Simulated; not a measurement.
# What PBE and HSE06 cost for YF3

The system is a crystal of composition YF3. A run at the HSE06 level (4 atoms, 4×4×4 k mesh) finished in 3.4 min, on 1 thread of an Arm Neoverse V2. Every run below took under five minutes.

Cell: 4 atoms, space group Pm-3m, edges of 4.379 Å, angles of 90°, 20.99 Å³ per atom. Single points, run with an electronic-structure code. Settings: no spin polarisation. Hardware for each run: 1 thread of an Arm Neoverse V2.

| Method | Basis | k mesh | Gap (eV) | Pressure (GPa) | Wall time | Notes |
| --- | --- | --- | --- | --- | --- | --- |
| PBE | PAW, 420 eV | 6×6×6 | 7.20 | – | 3.7 s | started from an earlier run; also bands on a path |
| r²SCAN | PAW, 500 eV | 6×6×6 | 7.95 | – | 5.5 s | started from an earlier run; also analysis of states |
| HSE06 | PAW, 420 eV | 4×4×4 | 9.21 | −1.4 | 3.4 min | also forces, stress, bands on a path, DOS, populations and fields on a grid |

No ratio to PBE is drawn for r²SCAN or HSE06, since the runs differ in settings.

Starting cell: 4 atoms, space group Pm-3m, edges of 4.345 Å, angles of 90°, 20.51 Å³ per atom. Relaxation of cell and atoms, computed with an electronic-structure code. Settings: plane waves to 500 eV with PAW; a 6×6×6 k mesh; no spin polarisation. r²SCAN took 7.7 s on 1 thread of an Intel Xeon 6975P-C (Granite Rapids). Result: relaxed volume 20.62 Å³/atom, gap 7.99 eV.

The HSE06 run was launched with `dft run input.yaml --threads 1 --pin off --max-ram 2560MiB --backend cpu --events-out ev --progress --plain --runs-dir out`.

Times are wall-clock times, each measured once on a shared host, where other jobs can slow it. The times of the program are those of a development build of December 2026. Gaps are read on the k mesh, which can miss the band edges. The results hold for the settings shown, and need not be converged.
